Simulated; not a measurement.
# TiBr2Cl2 at 4 levels of theory: results, times and hardware

TiBr2Cl2 has 5 atoms, and is taken here with a charge of +1 and with spin multiplicity 2. A run at the CCSD(T)/def2-SVP level (131 basis functions) finished in 15 s, on one NVIDIA H100 GPU and 2 threads of an AMD EPYC 7R13 (Zen 3), building on an earlier run. Every run below took under a minute.

Neighbour distances: Ti–Br 2.33 Å, Ti–Cl 2.17 Å. Single points, computed with an electronic-structure code. Settings: unrestricted; no search from other starts.

| Method | Basis | Energy (hartree) | Correlation energy (hartree) | Wall time | Hardware | Notes |
| --- | --- | --- | --- | --- | --- | --- |
| PBE-D4 | def2-TZVP (215 functions) | −6916.76288 | – | 21 s | 2 threads, AMD EPYC 7R13 (Zen 3) | started from an earlier run |
| PBE0-D4 | def2-TZVP (215 functions) | −6916.99190 | – | 29 s | 2 threads, AMD EPYC 7R13 (Zen 3) |  |
| r²SCANh-D4 | def2-TZVP (215 functions) | −6917.96545 | – | 41 s | 2 threads, AMD EPYC 7R13 (Zen 3) | started from an earlier run |
| CCSD(T) | def2-SVP (131 functions) | −6912.15340 | −1.09604 | 15 s | 1 × NVIDIA H100 + 2 threads, AMD EPYC 7R13 (Zen 3) | 33 frozen orbitals; started from an earlier run |

No ratio to PBE-D4/def2-TZVP is drawn for PBE0-D4/def2-TZVP, r²SCANh-D4/def2-TZVP or CCSD(T)/def2-SVP, because of different hardware or settings or a start from an earlier run. ⟨S²⟩ of the unrestricted determinant reaches 1.44, against 0.75 for a pure spin state. The T1 diagnostic reaches 0.058, so coupled cluster is less dependable here than usual.

The CCSD(T)/def2-SVP run was launched with `dft run in.yaml --threads 2 --pin off --events-out ev --progress --plain --max-ram 32768MiB --backend cuda --devices 0, --max-vram 18GiB`.

Each time is the wall time of a single run on a shared host, where other jobs can slow it. Other jobs may have used the GPU too. The times of the program are those of a development build of December 2026. Results belong to these settings; their convergence is not shown here.
